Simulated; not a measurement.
# C3H6Cl2 at 2 levels of theory: results, times and hardware

C3H6Cl2 has 11 atoms, and is taken here with a charge of +1 and with spin multiplicity 2. A run at the B3LYP/6-31G* level (95 basis functions) needed 1.7 min, on 1 thread of an Arm Neoverse V2.

Neighbour distances: C–Cl 1.79 Å, C–C 1.51 Å, C–H 1.09 Å. Single points, computed with an electronic-structure code. Settings: unrestricted. Each one ran with 1 thread of an Arm Neoverse V2.

| Method | Basis | Energy (hartree) | Wall time |
| --- | --- | --- | --- |
| HF | 3-21G (65 functions) | −1030.65625 | 16 s |
| B3LYP | 6-31G* (95 functions) | −1037.94378 | 1.7 min |

No ratio is drawn from the two times, since the runs differ in settings.

The B3LYP/6-31G* run was launched with `dft run run.yaml --threads 1 --pin off --max-ram 3480MiB --events-out events.jsonl --progress --plain --runs-dir runs`.

Times are wall-clock times, each measured once on a host shared with other jobs, which makes it rough. The times of the program are those of a development build of December 2026. Unless noted, its times include a search for a lower state from other starts. Results belong to these settings; their convergence is not shown here.
